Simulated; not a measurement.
# How long does r²SCAN take for BSnSiH6Cl?

BSnSiH6Cl (SMILES Cl[SiH2][BH2-][SnH2+]) has 10 atoms, and is taken here as neutral and with spin multiplicity 1. A run at the r²SCAN-D4/def2-SVP level (106 basis functions) needed 2.5 s, on 2 threads of an AMD EPYC 7R43 (Zen 3).

Neighbour distances include: B–Sn 2.46 Å, Si–Cl 2.08 Å, B–Si 1.98 Å, Sn–H 1.83 to 1.86 Å. Single points, computed with an electronic-structure code. Hardware for each run: 2 threads of an AMD EPYC 7R43 (Zen 3).
- r²SCAN-D4 (def2-SVP, 106 functions; no search from other starts; core potential): 2.5 s; energy −992.17012 hartree, HOMO–LUMO gap 2.76 eV
- HF (STO-3G, 56 functions): 0.77 s; energy −6731.33309 hartree

No cost ratio is given, since the runs differ in settings.

The r²SCAN-D4/def2-SVP run was launched with `dft run input.yaml --threads 2 --pin off --max-ram 4350MiB --events-out events.jsonl --progress --plain --runs-dir runs`.

Times are wall-clock times, each measured once on a host shared with other jobs, which makes it rough. The program was a development build of December 2026, and later builds may differ in speed. Unless noted, its times include a search for a lower state from other starts. Results belong to these settings; their convergence is not shown here.
